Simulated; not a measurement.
# The cost of calculations on MgSiNH6

MgSiNH6 (SMILES [NH3+][SiH2][MgH]) has 9 atoms, and is taken here with a charge of +1 and with spin multiplicity 1. A run at the CCSD(T)/def2-TZVPP level (189 basis functions) finished in 61 s, on 2 threads of an Arm Neoverse V2. Every run below took under five minutes.

Neighbour distances include: Mg–Si 2.66 Å, Si–N 1.93 Å, Si–H 1.49 Å, Mg–H 1.68 Å. Single points, run with an electronic-structure code. Settings: def2-TZVPP (189 functions). Each run used 2 threads of an Arm Neoverse V2.

| Method | Energy (hartree) | Correlation energy (hartree) | HOMO–LUMO gap (eV) | Wall time | Notes |
| --- | --- | --- | --- | --- | --- |
| PBE-D4 | −547.37578 | – | – | 2.0 s |  |
| r²SCAN-D4 | −547.63494 | – | – | 4.3 s |  |
| B3LYP-D4 | −547.78185 | – | – | 2.7 s |  |
| PBE0-D4 | −547.43176 | – | 5.25 | 2.9 s |  |
| ωB97M-V | −547.65174 | – | – | 11 s |  |
| CCSD(T) | −546.90991 | −0.60360 | – | 61 s | 7 frozen orbitals |

On like hardware and at like settings, r²SCAN-D4 took about 2.1 times as long as PBE-D4, ωB97M-V about 5.1 times and CCSD(T) about 30 times.

The CCSD(T) run was launched with `dft run in.yaml --threads 2 --pin off --events-out ev --progress --plain --max-ram 4352MiB`.

Times are wall-clock times, each measured once on a shared host, where other jobs can slow it. The times of the program are those of a development build of December 2026. Unless noted, its times include a search for a lower state from other starts. The results hold for the settings shown, and need not be converged.
